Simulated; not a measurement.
# Timings for In2NH5: HF and r²SCAN

In2NH5 has 8 atoms, and is taken here as neutral and with spin multiplicity 1. A run at the r²SCAN-D4/def2-SVP level (91 basis functions) needed 0.93 s, on 2 threads of an Intel Xeon 6975P-C (Granite Rapids).

Neighbour distances: In–In 3.34 Å, In–H 2.04 Å, N–H 1.02 Å. No bond of normal length joins In2H, NH3 and H, which come within 2.09 Å. Single points, run with an electronic-structure code. Each run used 2 threads of an Intel Xeon 6975P-C (Granite Rapids).
- r²SCAN-D4 (def2-SVP, 91 functions; no search from other starts; core potential): 0.93 s; energy −438.04260 hartree, HOMO–LUMO gap 2.01 eV
- HF (STO-3G, 64 functions): 0.79 s; energy −11422.16194 hartree

No cost ratio is given, since the runs differ in settings.

The r²SCAN-D4/def2-SVP run was launched with `dft run input.yaml --threads 2 --pin off --max-ram 4350MiB --events-out events.jsonl --progress --plain --runs-dir runs`.

Times are wall-clock times, each measured once on a shared host, where other jobs can slow it. The program was a development build of December 2026, and later builds may differ in speed. Unless noted, its times include a search for a lower state from other starts. The results hold for the settings shown, and need not be converged.
